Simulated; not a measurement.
# Timings for CH3FGeS: r²SCAN, CCSD(T) and more

CH3FGeS (SMILES [F][Ge-]1[CH2][SH+]1) has 7 atoms, and is taken here as neutral and with spin multiplicity 1. A run at the CCSD(T)/def2-SVP level (93 basis functions) needed 6.9 s, on 2 threads of an Arm Neoverse V2. Every run below took under ten seconds.

Neighbour distances include: Ge–S 2.63 Å, Ge–F 1.78 Å, Ge–C 2.01 Å, C–S 1.84 Å. Single points, run with an electronic-structure code. Each run used 2 threads of an Arm Neoverse V2.

| Method | Basis | Energy (hartree) | Correlation energy (hartree) | Wall time | Notes |
| --- | --- | --- | --- | --- | --- |
| MP2 | def2-TZVPP (194 functions) | −2612.88162 | −0.83875 | 4.8 s | 16 frozen orbitals |
| CCSD(T) | def2-SVP (93 functions) | −2612.18501 | −0.72123 | 6.9 s | 16 frozen orbitals |

No ratio is drawn from the two times, since the runs differ in settings.

Another geometry was used too. Neighbour distances include: Ge–S 2.55 Å, Ge–F 1.82 Å, Ge–C 2.06 Å, C–S 1.84 Å. Single point, run with an electronic-structure code. Settings: def2-SVP (93 functions); no search from other starts. r²SCAN-D4 took 2.0 s on 2 threads of an Arm Neoverse V2. Result: energy −2614.37560 hartree, HOMO–LUMO gap 4.36 eV.

The CCSD(T)/def2-SVP run was launched with `dft run input.yaml --threads 2 --pin off --max-ram 5220MiB --events-out events.jsonl --progress --plain --runs-dir runs`.

Times are wall-clock times, each measured once on a shared host, where other jobs can slow it. The program was a development build of December 2026, and later builds may differ in speed. Unless noted, its times include a search for a lower state from other starts. The results hold for the settings shown, and need not be converged.
